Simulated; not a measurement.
# SiPO at 12 levels of theory: results, times and hardware

SiPO has 3 atoms, and is taken here as neutral and with spin multiplicity 4, which need not be its ground state. A run at the CCSD(T)/def2-QZVPP level (197 basis functions) finished in 31 s, on 4 threads of an Intel Xeon 6975P-C (Granite Rapids).

Neighbour distances: Si–P 2.27 Å, P–O 1.48 Å. Single points, computed with an electronic-structure code. Settings: unrestricted.

| Method | Basis | Energy (hartree) | Correlation energy (hartree) | Dipole (D) | Wall time | Hardware | Notes |
| --- | --- | --- | --- | --- | --- | --- | --- |
| LDA | cc-pVDZ (50 functions) | −703.02086 | – | – | 1.5 s | 1 thread, Arm Neoverse V1 |  |
| PBE | cc-pVDZ (50 functions) | −705.59737 | – | – | 3.1 s | 1 thread, Arm Neoverse V1 |  |
| r²SCAN | cc-pVDZ (50 functions) | −705.88295 | – | 1.62 | 8.5 s | 1 thread, Arm Neoverse V1 | also forces |
| HF | cc-pVDZ (50 functions) | −704.44167 | – | – | 2.1 s | 1 thread, Arm Neoverse V1 |  |
| B3LYP | cc-pVDZ (50 functions) | −705.99941 | – | – | 2.3 s | 1 thread, Arm Neoverse V1 |  |
| CAM-B3LYP | cc-pVDZ (50 functions) | −705.94356 | – | – | 2.7 s | 1 thread, Arm Neoverse V1 |  |
| PBE0 | cc-pVDZ (50 functions) | −705.63748 | – | 1.77 | 3.2 s | 1 thread, Arm Neoverse V1 | also forces |
| B2PLYP | cc-pVDZ (50 functions) | −705.64975 | – | – | 3.9 s | 1 thread, Arm Neoverse V1 | 11 frozen orbitals |
| MP2 | def2-SVP (50 functions) | −704.53688 | −0.36460 | – | 2.6 s | 1 thread, Arm Neoverse V1 | no frozen orbitals; also forces |
| RPA@PBE | cc-pVDZ (50 functions) | −704.98555 | −0.57861 | – | 6.0 s | 1 thread, Arm Neoverse V1 | 11 frozen orbitals |
| CCSD(T) | def2-TZVPP (115 functions) | −704.99017 | −0.48515 | – | 18 s | 1 × NVIDIA H100 + 2 threads, AMD EPYC 7R13 (Zen 3) | 11 frozen orbitals |
| CCSD(T) | def2-QZVPP (197 functions) | −705.04502 | −0.51732 | – | 31 s | 4 threads, Intel Xeon 6975P-C (Granite Rapids) | 11 frozen orbitals |
| CCSDT(Q) | cc-pVDZ (50 functions) | −704.83725 | −0.39558 | – | 65 s | 1 thread, Arm Neoverse V1 | 11 frozen orbitals |

No ratio to PBE/cc-pVDZ is drawn for the higher levels, because of different hardware or settings or searches for a lower state.

The CCSD(T)/def2-QZVPP run was launched with `dft run in.yaml --threads 4 --pin off --events-out ev --progress --plain --max-ram 9574MiB`.

Each time is the wall time of a single run on a shared host, where other jobs can slow it. Other jobs may have used the GPU too. The times of the program are those of a development build of December 2026. Unless noted, its times include a search for a lower state from other starts. Results belong to these settings; their convergence is not shown here.
